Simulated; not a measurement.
# How long does HSE06 take for B31As33?

The system is a supercell of composition B31As33 with a charge of +3 per cell. A run at the HSE06 level (64 atoms, 1×1×1 shifted k mesh) took 57 s, on one NVIDIA GB300 GPU and 8 threads of an Arm Neoverse V2. Every run below took under a minute.

Cell: 64 atoms, edges of 9.536 Å, angles of 90°, 13.55 Å³ per atom. Single point with forces, populations and analysis of states, run with an electronic-structure code. Settings: plane waves to 420 eV with PAW; a 1×1×1 shifted k mesh; spin-polarised; symmetry off. HSE06 took 57 s on one NVIDIA GB300 GPU and 8 threads of an Arm Neoverse V2. Result: largest force 0.205 eV/Å.

At one k point in this cell, the results of HSE06 may be off.

Starting cell: 64 atoms, edges of 9.536 Å, angles of 90°, 13.55 Å³ per atom. Its atoms' positions may differ from those above. Relaxation of the atoms, computed with an electronic-structure code. Further output: populations. Settings: plane waves to 420 eV with PAW; a 1×1×1 shifted k mesh; spin-polarised; symmetry off. PBEsol took 9.1 s on one NVIDIA GB300 GPU and 8 threads of an Arm Neoverse V2. Result: gap 0.04 eV, net moment 0.78 μB.

The HSE06 run was launched with `dft run in.yaml --threads 8 --pin off --max-ram 118750MiB --runs-dir r --events-out ev --progress --plain --backend cuda --devices 0,`.

Times are wall-clock times, each measured once on a host shared with other jobs, which makes it rough. Other jobs may have used the GPU too. The times of the program are those of a development build of December 2026. With spin, its times can include a search for a lower state. Gaps lie between the cell's highest filled and lowest empty level on the k mesh. The results hold for the settings shown, and need not be converged.
